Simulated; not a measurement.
# What PBE and CCSD(T) cost for LiAlSiNH5

LiAlSiNH5 has 9 atoms, and is taken here as neutral and with spin multiplicity 1. A run at the CCSD(T)/def2-TZVPP level (204 basis functions) took 50 s, on 2 threads of an Arm Neoverse V1. Every run below took under a minute.

Neighbour distances include: Si–N 1.67 Å, Al–N 1.92 Å, Li–Si 2.50 Å, Li–Al 3.01 Å. Single points, computed with an electronic-structure code. Settings: def2-TZVPP (204 functions). Each one ran with 2 threads of an Arm Neoverse V1.
- PBE-D4: 2.7 s; energy −596.89515 hartree
- r²SCAN-D4: 5.5 s; energy −597.18479 hartree
- B3LYP-D4: 3.2 s; energy −597.34905 hartree
- PBE0-D4: 3.5 s; energy −596.95488 hartree, HOMO–LUMO gap 4.84 eV
- ωB97M-V: 12 s; energy −597.20106 hartree
- CCSD(T) (11 frozen orbitals): 50 s; energy −596.27016 hartree, correlation energy −0.53098 hartree

With matching settings and hardware, r²SCAN-D4 took about 2.1 times as long as PBE-D4, ωB97M-V about 4.3 times and CCSD(T) about 19 times.

The CCSD(T) run was launched with `dft run in.yaml --threads 2 --pin off --events-out ev --progress --plain --max-ram 4352MiB`.

Times are wall-clock times, each measured once on a host shared with other jobs, which makes it rough. The program was a development build of December 2026, and later builds may differ in speed. Unless noted, its times include a search for a lower state from other starts. Results belong to these settings; their convergence is not shown here.
